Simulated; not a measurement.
CH2F2OSi: results and run times by method

CH2F2OSi (SMILES [O][CH+][SiH](F)F) has 7 atoms, and is taken here with a charge of +1 and with spin multiplicity 2. A run at the r²SCAN-D4/def2-SVP level (84 basis functions) needed 1.4 s, on 2 threads of an Intel Xeon 6975P-C (Granite Rapids). Every run below took under ten seconds.

Neighbour distances include: Si–F 1.57 Å, Si–C 2.15 Å, C–O 1.15 Å, Si–H 1.43 Å. Single points, computed with an electronic-structure code. Settings: unrestricted. Hardware for each run: 2 threads of an Intel Xeon 6975P-C (Granite Rapids).

Method     Basis                    Energy (hartree)  Wall time  Notes
r²SCAN-D4  def2-SVP (84 functions)  −602.93756        1.4 s      no search from other starts
HF         STO-3G (31 functions)    −593.85051        0.14 s

No cost ratio is given, since the runs differ in settings.

The r²SCAN-D4/def2-SVP run was launched with:
    dft run input.yaml --threads 2 --pin off --max-ram 4350MiB --events-out events.jsonl --progress --plain --runs-dir runs

Each time is the wall time of a single run on a shared host, where other jobs can slow it. The program was a development build of December 2026, and later builds may differ in speed. Unless noted, its times include a search for a lower state from other starts. The results hold for the settings shown, and need not be converged.
